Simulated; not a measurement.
# What PBE and r²SCAN cost for BaPt4I

The system is a crystal of composition BaPt4I. A run at the r²SCAN level (6 atoms, 6×6×8 k mesh) took 60 s, on 1 thread of an Arm Neoverse V2. Every run below took under five minutes.

Cell: 6 atoms, space group P-6m2, edges of 5.974, 5.974 and 4.287 Å, angles of 90°, 90° and 120°, 22.08 Å³ per atom. Single points with forces and stress, computed with an electronic-structure code. Settings: a 6×6×8 k mesh; no spin polarisation. Hardware for each run: 1 thread of an Arm Neoverse V2.
- PBE (plane waves to 420 eV with PAW; also bands on a path, DOS, Bader charges, populations and fields on a grid): 2.9 min; no gap, pressure 0.0 GPa, largest force 0.002 eV/Å
- r²SCAN (plane waves to 500 eV with PAW): 60 s; no gap, pressure −2.2 GPa, largest force 0.163 eV/Å

No cost ratio is given, since the runs differ in settings.

The r²SCAN run was launched with `dft run input.yaml --threads 1 --pin off --max-ram 2560MiB --backend cpu --events-out ev --progress --plain --runs-dir out`.

Times are wall-clock times, each measured once on a shared host, where other jobs can slow it. The program was a development build of December 2026, and later builds may differ in speed. Results belong to these settings; their convergence is not shown here.
